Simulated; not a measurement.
CHBSi at 11 levels of theory: results, times and hardware

CHBSi has 4 atoms, and is taken here as neutral and with spin multiplicity 1. A run at the SC-NEVPT2(8,8)/cc-pVDZ level (51 basis functions) needed 21 s, on 1 thread of an Arm Neoverse N1. Every run below took under a minute.

Neighbour distances: Si–C 1.80 Å, B–Si 1.83 Å, B–H 1.18 Å. Single points, run with an electronic-structure code. Each one ran with 1 thread of an Arm Neoverse N1.

Method          Basis                    Energy (hartree)  Correlation energy (hartree)  Dipole (D)  Wall time  Notes
PBE             cc-pVDZ (51 functions)   −352.53442        –                             –           13 s       unrestricted
B97M-V          cc-pVDZ (51 functions)   −352.71276        –                             –           54 s       unrestricted
r²SCAN          cc-pVDZ (51 functions)   −352.70254        –                             3.17        31 s       unrestricted; also forces
HF              cc-pVDZ (51 functions)   −351.81216        –                             –           4.8 s      unrestricted
B3LYP           cc-pVDZ (51 functions)   −352.78748        –                             –           14 s       unrestricted
BHLYP           cc-pVDZ (51 functions)   −352.72035        –                             –           14 s       unrestricted
ωB97M-V         cc-pVDZ (51 functions)   −352.71055        –                             3.23        56 s       unrestricted; also forces
B2PLYP          cc-pVDZ (51 functions)   −352.56207        –                             –           22 s       7 frozen orbitals; unrestricted
MP2             def2-SVP (51 functions)  −351.87874        −0.22406                      –           12 s       7 frozen orbitals; unrestricted; also forces
RPA@PBE         cc-pVDZ (51 functions)   −352.25840        −0.52252                      –           18 s       7 frozen orbitals; unrestricted
SC-NEVPT2(8,8)  cc-pVDZ (51 functions)   −352.07494        –                             –           21 s       frozen core

No ratio to PBE/cc-pVDZ is drawn for the higher levels, because of different settings or searches for a lower state. ⟨S²⟩ of the unrestricted determinant reaches 1.69, against 0.00 for a pure spin state.

The SC-NEVPT2(8,8)/cc-pVDZ run was launched with:
    dft run in.yaml --threads 1 --pin off --events-out ev --progress --plain --max-ram 2393MiB

Each time is the wall time of a single run on a host shared with other jobs, which makes it rough. The times of the program are those of a development build of December 2026. Unless noted, its times include a search for a lower state from other starts. The results hold for the settings shown, and need not be converged.
